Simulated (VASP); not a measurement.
# What PBEsol and HSE06 cost for Al15SiCN15

The system is a periodic cell of composition Al15SiCN15. A run at the HSE06 level (96 atoms, 1×1×1 k mesh) took 9.9 min in VASP, with 4 MPI ranks on an Intel Xeon Platinum 8488C (Sapphire Rapids).

Cell: 96 atoms, space group P1, edges of 9.348, 10.786 and 9.974 Å, angles of 90°, 10.47 Å³ per atom. Single points with forces and stress, run with VASP 6.6.1. Settings: no spin polarisation.

| Method | Basis | k mesh | Gap (eV) | Pressure (GPa) | Largest force (eV/Å) | Wall time | Hardware | Notes |
| --- | --- | --- | --- | --- | --- | --- | --- | --- |
| PBEsol | PAW (Al, C, N, Si), 700 eV | 1×1×1 shifted | 3.44 | −0.1 | 0.040 | 9.3 min | 1 MPI rank, Intel Xeon 6975P-C (Granite Rapids) | symmetry off |
| r²SCAN | PAW (Al, C, N, Si), 520 eV | 1×1×1 | 3.34 | −1.6 | 0.144 | 21 min | 1 MPI rank, Intel Xeon Platinum 8375C (Ice Lake) | also fields on a grid |
| HSE06 | PAW (Al, C, N, Si), 520 eV | 1×1×1 | 4.00 | −2.1 | 0.213 | 9.9 min | 4 MPI ranks, Intel Xeon Platinum 8488C (Sapphire Rapids) | PRECFOCK = Fast |

No ratio to PBEsol is drawn for r²SCAN or HSE06, since the runs differ in hardware and settings. The times of r²SCAN and HSE06 include a first step with PBE, which took 5.1 min and 1.9 min.

Each step of the HSE06 run was launched with `mpirun -np 4 vasp_gam > vasp.out`.

Times are wall-clock times, each measured once on a shared host, where other jobs can slow it. Gaps are read on the k mesh, which can miss the band edges. The results hold for the settings shown, and need not be converged.
